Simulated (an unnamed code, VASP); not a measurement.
# The cost of calculations on TlGeF3

The system is a crystal of composition TlGeF3. A relaxation of cell and atoms at the r²SCAN+rVV10 level (10 atoms, 6×6×6 k mesh) finished in 4.0 min in the unnamed code, on 4 threads of an Intel Xeon Platinum 8259CL (Cascade Lake).

Starting cell: 10 atoms, space group R-3, edges of 7.471 Å, angles of 46.3°, 19.90 Å³ per atom. Relaxation of cell and atoms, run with the unnamed code. Settings: plane waves to 500 eV with PAW; a 6×6×6 k mesh; no spin polarisation. r²SCAN+rVV10 took 4.0 min on 4 threads of an Intel Xeon Platinum 8259CL (Cascade Lake). Result: relaxed volume 19.16 Å³/atom, gap 3.40 eV.

The cell is the same as at the start above. Single point with forces, stress and fields on a grid, computed with VASP 6.6.1. Settings: plane waves to 600 eV with PAW (F, Ge_d, Tl_d); a 4×4×4 k mesh; no spin polarisation. PBEsol result: gap 3.13 eV, pressure −0.1 GPa, largest force 0.118 eV/Å.

A busy host probably lengthened the run of PBEsol.

The r²SCAN+rVV10 run was launched with `dft run input.yaml --threads 4 --pin off --max-ram 4608MiB --backend cpu --events-out ev --progress --plain --runs-dir out`.

Times are wall-clock times, each measured once on a host shared with other jobs, which makes it rough. The times of the unnamed code are those of a development build of December 2026. Gaps are read on the k mesh, which can miss the band edges. The results hold for the settings shown, and need not be converged.
